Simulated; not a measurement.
# How long does HSE06 take for In3SbN2?

The system is a crystal of composition In3SbN2. A run at the HSE06 level (6 atoms, 4×4×4 k mesh) took 1.9 min, on 4 threads of an Arm Neoverse N1.

Cell: 6 atoms, space group Imm2, edges of 6.759 Å, angles of 147.9°, 59.7° and 131.1°, 20.41 Å³ per atom. Single points with forces and stress, computed with an electronic-structure code. Settings: no spin polarisation.

| Method | Basis | k mesh | Gap (eV) | Pressure (GPa) | Largest force (eV/Å) | Wall time | Hardware | Notes |
| --- | --- | --- | --- | --- | --- | --- | --- | --- |
| PBE | PAW, 420 eV | 6×6×6 | none | 2.7 | 0.195 | 9.4 s | 4 threads, Arm Neoverse N1 |  |
| r²SCAN | PAW, 500 eV | 8×8×8 | none | 0.0 | 0.001 | 34 s | 4 threads, Arm Neoverse V1 | also bands on a path |
| HSE06 | PAW, 420 eV | 4×4×4 | none | −0.5 | 0.552 | 1.9 min | 4 threads, Arm Neoverse N1 |  |

No ratio to PBE is drawn for r²SCAN or HSE06, since the runs differ in hardware or settings.

Starting cell: 6 atoms, space group Imm2, edges of 6.829 Å, angles of 148.1°, 59.8° and 130.9°, 21.06 Å³ per atom. Relaxation of cell and atoms, run with an electronic-structure code. Settings: plane waves to 500 eV with PAW; an 8×8×8 k mesh; no spin polarisation. r²SCAN took 2.4 min on 4 threads of an Arm Neoverse V1. Result: relaxed volume 20.41 Å³/atom, no gap.

The HSE06 run was launched with `dft run input.yaml --threads 4 --pin off --max-ram 4608MiB --backend cpu --events-out ev --progress --plain --runs-dir out`.

Times are wall-clock times, each measured once on a shared host, where other jobs can slow it. The program was a development build of December 2026, and later builds may differ in speed. The 4×4×4 mesh is coarse, and a denser one would cost more. Results belong to these settings; their convergence is not shown here.
